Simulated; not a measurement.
# The cost of calculations on Ga32As32O

The system is a supercell of composition Ga32As32O with a charge of −2 per cell. A run at the HSE06 level (65 atoms, 1×1×1 shifted k mesh) took 42 s, on one NVIDIA GB200 GPU and 8 threads of an Arm Neoverse V2. Every run below took under a minute.

Cell: 65 atoms, edges of 11.320 Å, angles of 90°, 22.32 Å³ per atom. Single point with forces, populations and analysis of states, computed with an electronic-structure code. Settings: plane waves to 420 eV with PAW; a 1×1×1 shifted k mesh; no spin polarisation; symmetry off. HSE06 took 42 s on one NVIDIA GB200 GPU and 8 threads of an Arm Neoverse V2. Result: gap 1.62 eV, largest force 0.414 eV/Å.

At one k point in this cell, the results of HSE06 may be off.

Starting cell: 65 atoms, edges of 11.320 Å, angles of 90°, 22.32 Å³ per atom. Its atoms' positions may differ from those above. Relaxation of the atoms, run with an electronic-structure code. Further output: populations. Settings: plane waves to 420 eV with PAW; a 1×1×1 shifted k mesh; no spin polarisation; symmetry off. PBEsol took 9.5 s on one NVIDIA GB200 GPU and 8 threads of an Arm Neoverse V2. Result: gap 1.04 eV.

The HSE06 run was launched with `dft run in.yaml --threads 8 --pin off --max-ram 118750MiB --runs-dir r --events-out ev --progress --plain --backend cuda --devices 0, --max-vram 170GiB`.

Each time is the wall time of a single run on a shared host, where other jobs can slow it. Other jobs may have used the GPU too. The times of the program are those of a development build of December 2026. Gaps lie between the cell's highest filled and lowest empty level on the k mesh. Results belong to these settings; their convergence is not shown here.
